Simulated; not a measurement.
# C2H5NSi at 6 levels of theory: results, times and hardware

C2H5NSi (SMILES [SiH3]N1C=C1) has 9 atoms, and is taken here as neutral and with spin multiplicity 1. A run at the CCSD(T)/def2-TZVPP level (205 basis functions) took 2.0 min, on 2 threads of an Intel Xeon at 2.5 GHz.

Neighbour distances include: Si–N 1.75 Å, C–N 1.51 Å, C–C 1.27 Å, Si–H 1.49 to 1.50 Å. Single points, run with an electronic-structure code. Settings: def2-TZVPP (205 functions). Hardware for each run: 2 threads of an Intel Xeon at 2.5 GHz.

| Method | Energy (hartree) | Correlation energy (hartree) | HOMO–LUMO gap (eV) | Wall time | Notes |
| --- | --- | --- | --- | --- | --- |
| PBE-D4 | −423.07244 | – | – | 6.0 s |  |
| r²SCAN-D4 | −423.28025 | – | – | 10 s |  |
| B3LYP-D4 | −423.42356 | – | – | 13 s |  |
| PBE0-D4 | −423.10687 | – | 5.14 | 12 s |  |
| ωB97M-V | −423.30832 | – | – | 21 s |  |
| CCSD(T) | −422.66009 | −0.70968 | – | 2.0 min | 8 frozen orbitals |

With matching settings and hardware, r²SCAN-D4 took about 1.7 times as long as PBE-D4, ωB97M-V about 3.4 times and CCSD(T) about 20 times. No ratio to PBE-D4 is drawn for B3LYP-D4 or PBE0-D4, because of possibly different loads on the hosts.

The CCSD(T) run was launched with `dft run in.yaml --threads 2 --pin off --events-out ev --progress --plain --max-ram 4352MiB`.

Times are wall-clock times, each measured once on a host shared with other jobs, which makes it rough. The program was a development build of December 2026, and later builds may differ in speed. Unless noted, its times include a search for a lower state from other starts. The results hold for the settings shown, and need not be converged.
